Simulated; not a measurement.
# C2H3SSi at 6 levels of theory: results, times and hardware

C2H3SSi (SMILES [C-]#[Si]SC) has 7 atoms, and is taken here with a charge of −1 and with spin multiplicity 1. A run at the CCSD(T)/def2-TZVPPD level (224 basis functions) needed 1.9 min, on 2 threads of an Arm Neoverse V2. Every run below took under five minutes.

Neighbour distances: Si–S 2.19 Å, C–S 1.81 Å, Si–C 1.74 Å, C–H 1.09 Å. Single points, run with an electronic-structure code. Settings: def2-TZVPPD (224 functions). Each one ran with 2 threads of an Arm Neoverse V2.

| Method | Energy (hartree) | Correlation energy (hartree) | HOMO–LUMO gap (eV) | Wall time | Notes |
| --- | --- | --- | --- | --- | --- |
| PBE-D4 | −765.22400 | – | – | 3.8 s |  |
| r²SCAN-D4 | −765.53214 | – | – | 7.0 s |  |
| B3LYP-D4 | −765.68841 | – | – | 4.9 s |  |
| PBE0-D4 | −765.27803 | – | 2.73 | 4.8 s |  |
| ωB97M-V | −765.55730 | – | – | 16 s |  |
| CCSD(T) | −764.54790 | −0.69488 | – | 1.9 min | 12 frozen orbitals |

On like hardware and at like settings, r²SCAN-D4 took about 1.8 times as long as PBE-D4, ωB97M-V about 4.1 times and CCSD(T) about 29 times. The T1 diagnostic reaches 0.045, so coupled cluster is less dependable here than usual.

The CCSD(T) run was launched with `dft run in.yaml --threads 2 --pin off --events-out ev --progress --plain --max-ram 4352MiB`.

Each time is the wall time of a single run on a host shared with other jobs, which makes it rough. The program was a development build of December 2026, and later builds may differ in speed. Unless noted, its times include a search for a lower state from other starts. Results belong to these settings; their convergence is not shown here.
